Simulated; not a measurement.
# The cost of calculations on CO2Pt

CO2Pt has 4 atoms, and is taken here as neutral and with spin multiplicity 1. A run at the PBE0-D4/def2-SVPD level (101 basis functions) needed 1.8 s, on 4 threads of an Intel Xeon at 2.5 GHz (Skylake/Cascade Lake). Every run below took under a minute.

Neighbour distances: Pt–O 2.01 Å, Pt–C 1.98 Å, C–O 1.17 to 1.26 Å. Single points, computed with an electronic-structure code. Settings: core potential. Each one ran with 4 threads of an Intel Xeon at 2.5 GHz (Skylake/Cascade Lake).

| Method | Basis | Energy (hartree) | Wall time | Notes |
| --- | --- | --- | --- | --- |
| LDA | def2-TZVPPD | −306.40003 | 6.2 s |  |
| PBE-D4 | def2-TZVPPD | −307.82286 | 8.7 s |  |
| r²SCAN-D4 | def2-TZVPPD | −307.92135 | 4.1 s |  |
| B3LYP-D4 | def2-TZVPPD | −308.00048 | 4.1 s |  |
| PBE0-D4 | def2-SVPD (101 functions) | −307.52614 | 1.8 s |  |
| ωB97M-V | def2-TZVPPD | −307.81382 | 11 s |  |
| B2PLYP | def2-TZVPPD | −307.69819 | 9.3 s | 3 frozen orbitals |

At the same numerical settings on the same kind of machine, r²SCAN-D4/def2-TZVPPD took about 0.47 times as long as PBE-D4/def2-TZVPPD, ωB97M-V/def2-TZVPPD about 1.3 times and B2PLYP/def2-TZVPPD about 1.1 times. A ratio under one can come from fewer iterations or a quieter host. No ratio to PBE-D4/def2-TZVPPD is drawn for PBE0-D4/def2-SVPD, since the runs differ in settings.

The PBE0-D4/def2-SVPD run was launched with `dft run input.yaml --threads 4 --pin off --max-ram 10240MiB --backend cpu --events-out ev --progress --plain --runs-dir out`.

Each time is the wall time of a single run on a host shared with other jobs, which makes it rough. The times of the program are those of a development build of December 2026. Unless noted, its times include a search for a lower state from other starts. The results hold for the settings shown, and need not be converged.
